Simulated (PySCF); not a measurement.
# C5H8F5O at 2 levels of theory: results, times and hardware

C5H8F5O (SMILES C[O+](CC(F)F)CC(F)(F)F) has 19 atoms, and is taken here with a charge of +1 and with spin multiplicity 1. An NMR calculation at the PBE0/pcSseg-1 level (227 basis functions) finished in 34 s in PySCF, on 2 threads of an Intel Xeon Platinum 8488C (Sapphire Rapids).

Neighbour distances: C–F 1.31 to 1.35 Å, C–O 1.45 to 1.47 Å, C–C 1.51 to 1.52 Å, C–H 1.09 to 1.10 Å. NMR calculations, run with PySCF 2.14.0 (with in-house routines). Settings: density fitting. Each run used 2 threads of an Intel Xeon Platinum 8488C (Sapphire Rapids).

| Method | Basis | Mean C shielding (ppm) | Mean H shielding (ppm) | HOMO–LUMO gap (eV) | Wall time | Notes |
| --- | --- | --- | --- | --- | --- | --- |
| CAM-B3LYP | pcSseg-2 (508 functions) | 77.8 | 26.24 | 11.97 | 2.8 min |  |
| PBE0 | pcSseg-1 (227 functions) | 84.0 | 26.24 | 9.31 | 34 s | also field gradients and fields on a grid |

No cost ratio is given, since the runs differ in settings.

Times are wall-clock times, each measured once on a shared host, where other jobs can slow it. The results hold for the settings shown, and need not be converged.
